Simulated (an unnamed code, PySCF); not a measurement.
The cost of calculations on C4H9BO3

C4H9BO3 (SMILES CCOB1OCCO1) has 17 atoms, and is taken here as neutral and with spin multiplicity 1. An NMR calculation at the PBE0/pcSseg-1 level (181 basis functions) needed 23 s in PySCF, on 1 thread of an Arm Neoverse V2.

Neighbour distances: C–O 1.41 Å, B–O 1.34 to 1.38 Å, C–C 1.51 to 1.54 Å, C–H 1.10 Å. NMR calculations, computed with PySCF 2.14.0 (with in-house routines). Settings: pcSseg-1 (181 functions); density fitting. Each run used 1 thread of an Arm Neoverse V2.

Method  Mean C shielding (ppm)  Mean H shielding (ppm)  HOMO–LUMO gap (eV)  Wall time  Notes
KT3     127.7                   28.24                   6.85                29 s
PBE0    130.5                   28.11                   9.37                23 s       continuum solvent, chloroform

No cost ratio is given, since the runs differ in settings.

Another geometry was used too. Neighbour distances: C–O 1.41 to 1.42 Å, B–O 1.34 to 1.39 Å, C–C 1.52 to 1.55 Å, C–H 1.09 to 1.10 Å. Single point, computed with the unnamed code. Settings: def2-SVP (157 functions); no search from other starts. r²SCAN-D4 result: energy −407.96828 hartree.

The r²SCAN-D4/def2-SVP run was launched with:
    dft run input.yaml --threads 4 --pin off --max-ram 7830MiB --events-out events.jsonl --progress --plain --runs-dir runs

Each time is the wall time of a single run on a shared host, where other jobs can slow it. Results belong to these settings; their convergence is not shown here.
